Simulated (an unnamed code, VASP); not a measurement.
# Timings for N3H13S2O8: PBE and r²SCAN

The system is a periodic cell of composition N3H13S2O8. A run at the r²SCAN level (52 atoms, 4×4×2 k mesh) finished in 9.5 min in VASP, on one NVIDIA H100 GPU and 4 MPI ranks on an AMD EPYC 7R13 (Zen 3).

Starting cell: 52 atoms, space group C2/c, edges of 8.252, 8.252 and 10.167 Å, angles of 101°, 101° and 41.6°, 8.65 Å³ per atom. Relaxation of the atoms, run with the unnamed code. Further output: populations and field gradients. Settings: plane waves to 420 eV with PAW; a 4×4×2 k mesh; no spin polarisation; PBE. Result: gap 5.36 eV.

Cell: 52 atoms, space group C2/c, edges of 8.252, 8.252 and 10.167 Å, angles of 101°, 101° and 41.6°, 8.65 Å³ per atom. Single point with forces, stress and field gradients, run with VASP 6.6.1. Settings: plane waves to 580 eV with PAW (H, N, O, S); a 4×4×2 k mesh; no spin polarisation. r²SCAN took 9.5 min on one NVIDIA H100 GPU and 4 MPI ranks on an AMD EPYC 7R13 (Zen 3). Result: gap 5.94 eV, pressure −3.8 GPa, largest force 0.928 eV/Å.

The forces show that the atoms are well away from equilibrium. The time of r²SCAN includes a first step with PBE, which took 4.7 min. A busy host probably lengthened the run of r²SCAN.

Each step of the r²SCAN run was launched with `mpirun -np 4 vasp_std > vasp.out`.

Each time is the wall time of a single run on a shared host, where other jobs can slow it. Other jobs may have used the GPU too. Gaps are read on the k mesh, which can miss the band edges. The results hold for the settings shown, and need not be converged.
